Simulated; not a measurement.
B4SiN3H9: results and run times by method

B4SiN3H9 (SMILES BN1BNBNB1[SiH3]) has 17 atoms, and is taken here as neutral and with spin multiplicity 1. A run at the CCSD(T)/def2-SVP level (161 basis functions) took 84 s, on 2 threads of an Arm Neoverse V2. Every run below took under five minutes.

Neighbour distances include: B–Si 2.04 Å, B–N 1.42 to 1.46 Å, Si–H 1.50 Å, N–H 1.01 Å. Single points, computed with an electronic-structure code. Each one ran with 2 threads of an Arm Neoverse V2.

Method   Basis                       Energy (hartree)  Correlation energy (hartree)  Wall time  Notes
MP2      def2-TZVPP (385 functions)  −557.75764        −1.12232                      21 s       12 frozen orbitals
CCSD(T)  def2-SVP (161 functions)    −557.26580        −1.02486                      84 s       12 frozen orbitals

No cost ratio is given, since the runs differ in settings.

Another geometry was used too. Neighbour distances include: B–Si 1.97 Å, B–N 1.41 to 1.45 Å, Si–H 1.47 to 1.48 Å, N–H 1.01 Å. Single point, run with an electronic-structure code. Settings: def2-SVP (161 functions); no search from other starts. r²SCAN-D4 took 3.9 s on 2 threads of an Arm Neoverse V2. Result: energy −558.33002 hartree, HOMO–LUMO gap 5.48 eV.

The CCSD(T)/def2-SVP run was launched with:
    dft run input.yaml --threads 2 --pin off --max-ram 5220MiB --events-out events.jsonl --progress --plain --runs-dir runs

Times are wall-clock times, each measured once on a host shared with other jobs, which makes it rough. The program was a development build of December 2026, and later builds may differ in speed. Unless noted, its times include a search for a lower state from other starts. The results hold for the settings shown, and need not be converged.
